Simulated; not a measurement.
# NaSn6 at 8 levels of theory: results, times and hardware

NaSn6 has 7 atoms, and is taken here with a charge of −1 and with spin multiplicity 1. A run at the RPA@PBE/def2-SVPD level (210 basis functions) finished in 27 s, on 4 threads of an Arm Neoverse V1, building on an earlier run. Every run below took under a minute.

Neighbour distances: Sn–Sn 3.00 to 3.10 Å, Na–Sn 3.08 Å. Single points, run with an electronic-structure code. Settings: no search from other starts; core potential; started from an earlier run. Hardware for each run: 4 threads of an Arm Neoverse V1.

| Method | Basis | Energy (hartree) | Correlation energy (hartree) | HOMO–LUMO gap (eV) | Wall time | Notes |
| --- | --- | --- | --- | --- | --- | --- |
| PBE-D4 | def2-TZVPD (371 functions) | −1448.37945 | – | 0.90 | 18 s | also forces |
| B97M-V | def2-TZVPD (371 functions) | −1448.38425 | – | 0.89 | 54 s |  |
| r²SCAN-D4 | def2-TZVPD (371 functions) | −1448.92842 | – | 1.38 | 28 s |  |
| BHLYP-D4 | def2-TZVPD (371 functions) | −1448.04189 | – | 2.76 | 38 s |  |
| PBE0-D4 | def2-TZVPD (371 functions) | −1448.42563 | – | 1.97 | 46 s |  |
| r²SCAN0-D4 | def2-TZVPD (371 functions) | −1448.75009 | – | 2.26 | 52 s |  |
| MP2 | def2-SVPD (210 functions) | −1442.84492 | −0.71077 | – | 13 s | 25 frozen orbitals |
| RPA@PBE | def2-SVPD (210 functions) | −1443.11571 | −1.06591 | – | 27 s | 25 frozen orbitals |

No ratio to PBE-D4/def2-TZVPD is drawn for the higher levels, since the runs differ in settings.

The RPA@PBE/def2-SVPD run was launched with `dft run in.yaml --threads 4 --pin off --events-out ev --progress --plain --max-ram 4787MiB`.

Times are wall-clock times, each measured once on a shared host, where other jobs can slow it. The program was a development build of December 2026, and later builds may differ in speed. Results belong to these settings; their convergence is not shown here.
